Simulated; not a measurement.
# C3H6OSn: results and run times by method

C3H6OSn (SMILES C#[C][SnH2][O]C) has 11 atoms, and is taken here as neutral and with spin multiplicity 1. A run at the CCSD(T)/def2-TZVPP level (258 basis functions) finished in 82 s, on 4 threads of an Intel Xeon 6975P-C (Granite Rapids). Every run below took under five minutes.

Neighbour distances include: Sn–O 1.96 Å, Sn–C 2.08 Å, C–O 1.41 Å, C–C 1.21 Å. Single points, run with an electronic-structure code. Settings: core potential. Each run used 4 threads of an Intel Xeon 6975P-C (Granite Rapids).

| Method | Basis | Energy (hartree) | Correlation energy (hartree) | HOMO–LUMO gap (eV) | Dipole (D) | Wall time | Notes |
| --- | --- | --- | --- | --- | --- | --- | --- |
| LDA | def2-TZVPP (258 functions) | −405.44808 | – | 4.41 | – | 0.95 s |  |
| revPBE-D4 | def2-TZVPP (258 functions) | −407.45042 | – | 4.63 | – | 1.3 s |  |
| B97M-V | def2-TZVPP (258 functions) | −407.42739 | – | 5.20 | – | 4.7 s |  |
| r²SCAN-D4 | def2-TZVPP (258 functions) | −407.41233 | – | 5.14 | 1.30 | 2.7 s | also forces |
| BHLYP-D4 | def2-TZVPP (258 functions) | −407.26980 | – | 9.32 | – | 1.9 s |  |
| HSE06-D4 | def2-TZVPP (258 functions) | −407.20934 | – | 6.20 | – | 2.2 s |  |
| PBE0-D4 | def2-TZVPP (258 functions) | −407.22203 | – | 6.97 | – | 2.3 s |  |
| PBE-QIDH | def2-TZVPP (258 functions) | −406.99379 | – | – | – | 4.2 s | 8 frozen orbitals |
| MP2 | def2-QZVPP (490 functions) | −406.62564 | −1.30441 | – | – | 16 s | 8 frozen orbitals |
| RPA@PBE | def2-TZVPP (258 functions) | −406.86814 | −1.62299 | – | – | 6.0 s | 8 frozen orbitals |
| CCSD(T) | def2-TZVPP (258 functions) | −406.41915 | −1.10896 | – | – | 82 s | 8 frozen orbitals |

With matching settings and hardware, PBE-QIDH/def2-TZVPP took about 3.2 times as long as revPBE-D4/def2-TZVPP, RPA@PBE/def2-TZVPP about 4.6 times and CCSD(T)/def2-TZVPP about 63 times. No ratio to revPBE-D4/def2-TZVPP is drawn for r²SCAN-D4/def2-TZVPP or MP2/def2-QZVPP, since the runs differ in settings.

The CCSD(T)/def2-TZVPP run was launched with `dft run in.yaml --threads 4 --pin off --events-out ev --progress --plain --max-ram 10444MiB`.

Times are wall-clock times, each measured once on a shared host, where other jobs can slow it. The program was a development build of December 2026, and later builds may differ in speed. Unless noted, its times include a search for a lower state from other starts. The results hold for the settings shown, and need not be converged.
